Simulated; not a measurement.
# What PBEsol and HSE06 cost for In35Se36

The system is a supercell of composition In35Se36 with a charge of −2 per cell. A run at the HSE06 level (71 atoms, 1×1×1 shifted k mesh) finished in 2.1 min, on one NVIDIA H100 GPU and 5 threads of an AMD EPYC 7R13 (Zen 3), building on an earlier run. Every run below took under five minutes.

Cell: 71 atoms, edges of 11.921, 11.921 and 16.895 Å, angles of 76.4°, 76.4° and 60°, 28.18 Å³ per atom. Single points with forces, computed with an electronic-structure code. Settings: spin-polarised; total moment held. Hardware for each run: one NVIDIA H100 GPU and 5 threads of an AMD EPYC 7R13 (Zen 3).
- PBEsol (plane waves to 420 eV with PAW (an earlier set); 2×2×2 shifted mesh; started from an earlier run; also populations, field gradients and analysis of states): 38 s; no gap, largest force 0.137 eV/Å, net moment 1.00 μB
- r²SCAN (plane waves to 500 eV with PAW (an earlier set); 2×2×2 shifted mesh): 14 s; gap 0.12 eV, largest force 0.292 eV/Å, net moment 1.00 μB
- HSE06 (plane waves to 420 eV with PAW (an earlier set); 1×1×1 shifted mesh; started from an earlier run; also populations, field gradients and analysis of states): 2.1 min; largest force 0.227 eV/Å

No ratio to PBEsol is drawn for r²SCAN or HSE06, since the runs differ in settings. At one k point in this cell, the results of HSE06 may be off.

Times are wall-clock times, each measured once on a shared host, where other jobs can slow it. Other jobs may have used the GPU too. The times of the program are those of a development build of December 2026. With spin, its times can include a search for a lower state. Gaps lie between the cell's highest filled and lowest empty level on the k mesh. Results belong to these settings; their convergence is not shown here.
